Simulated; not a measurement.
# Timings for MoOBr4: PBE, PBE-QIDH and more

MoOBr4 has 6 atoms, and is taken here with a charge of +1 and with spin multiplicity 2. A run at the PBE-QIDH/def2-TZVP level (263 basis functions) took 66 s, on 4 threads of an Arm Neoverse V2, building on an earlier run. Every run below took under five minutes.

Neighbour distances: Mo–Br 2.47 Å, Mo–O 1.66 Å. Single points, run with an electronic-structure code. Settings: def2-TZVP (263 functions); unrestricted; no search from other starts; core potential. Each one ran with 4 threads of an Arm Neoverse V2.
- PBE-D4 (started from an earlier run): 11 s; energy −10438.41417 hartree
- PBE0-D4: 30 s; energy −10438.66345 hartree
- PBE-QIDH (37 frozen orbitals; started from an earlier run): 66 s; energy −10437.30415 hartree

No ratio to PBE-D4 is drawn for PBE0-D4 or PBE-QIDH, because of different settings or a start from an earlier run. ⟨S²⟩ of the unrestricted determinant reaches 1.02, against 0.75 for a pure spin state.

The PBE-QIDH run was launched with `dft run in.yaml --threads 4 --pin off --events-out ev --progress --plain --max-ram 4787MiB`.

Each time is the wall time of a single run on a host shared with other jobs, which makes it rough. The times of the program are those of a development build of December 2026. Results belong to these settings; their convergence is not shown here.
